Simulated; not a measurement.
# The cost of calculations on In15O23F

The system is a supercell of composition In15O23F with a charge of −2 per cell. A run at the HSE06 level (39 atoms, 1×1×1 shifted k mesh) needed 57 s, on 8 threads of an Arm Neoverse V2, building on an earlier run.

Cell: 39 atoms, edges of 8.910 Å, angles of 109.5°, 13.96 Å³ per atom. Single points with forces, computed with an electronic-structure code. Settings: a 1×1×1 shifted k mesh; no spin polarisation. Hardware for each run: 8 threads of an Arm Neoverse V2.

| Method | Basis | Gap (eV) | Largest force (eV/Å) | Wall time | Notes |
| --- | --- | --- | --- | --- | --- |
| PBE | PAW (an earlier set), 550 eV | 3.38 | 0.009 | 9.4 s |  |
| r²SCAN | PAW (an earlier set), 500 eV | 3.88 | 0.232 | 11 s |  |
| HSE06 | PAW (an earlier set), 420 eV | 4.92 | 0.369 | 57 s | started from an earlier run; also populations and analysis of states |

No ratio to PBE is drawn for r²SCAN or HSE06, since the runs differ in settings.

The HSE06 run was launched with `dft run input.yaml --threads 8 --pin off --max-ram 18841MiB --backend cpu --events-out ev --progress --plain --runs-dir out`.

Times are wall-clock times, each measured once on a shared host, where other jobs can slow it. The times of the program are those of a development build of December 2026. Gaps lie between the cell's highest filled and lowest empty level on the k mesh. The 1×1×1 mesh is coarse, and a denser one would cost more. The results hold for the settings shown, and need not be converged.
